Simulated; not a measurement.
# The cost of calculations on BeIn64P64

The system is a supercell of composition BeIn64P64 with a charge of +1 per cell. A run at the HSE06 level (129 atoms, 1×1×1 shifted k mesh) took 5.8 min, on one NVIDIA GB200 GPU and 8 threads of an Arm Neoverse V2. Every run below took under ten minutes.

Cell: 129 atoms, edges of 16.626 Å, angles of 60°, 25.19 Å³ per atom. Single point with forces, populations and analysis of states, run with an electronic-structure code. Settings: plane waves to 420 eV with PAW; a 1×1×1 shifted k mesh; spin-polarised; symmetry off. HSE06 took 5.8 min on one NVIDIA GB200 GPU and 8 threads of an Arm Neoverse V2. Result: largest force 0.074 eV/Å.

At one k point in this cell, the results of HSE06 may be off.

Starting cell: 129 atoms, edges of 16.626 Å, angles of 60°, 25.19 Å³ per atom. Its atoms' positions may differ from those above. Relaxation of the atoms, computed with an electronic-structure code. Further output: populations. Settings: plane waves to 420 eV with PAW; a 1×1×1 shifted k mesh; spin-polarised; symmetry off. PBEsol took 61 s on one NVIDIA GB200 GPU and 8 threads of an Arm Neoverse V2. Result: gap 0.11 eV, net moment 0.99 μB.

The HSE06 run was launched with `dft run in.yaml --threads 8 --pin off --max-ram 118750MiB --runs-dir r --events-out ev --progress --plain --backend cuda --devices 0, --max-vram 170GiB`.

Times are wall-clock times, each measured once on a host shared with other jobs, which makes it rough. Other jobs may have used the GPU too. The program was a development build of December 2026, and later builds may differ in speed. With spin, its times can include a search for a lower state. Gaps lie between the cell's highest filled and lowest empty level on the k mesh. Results belong to these settings; their convergence is not shown here.
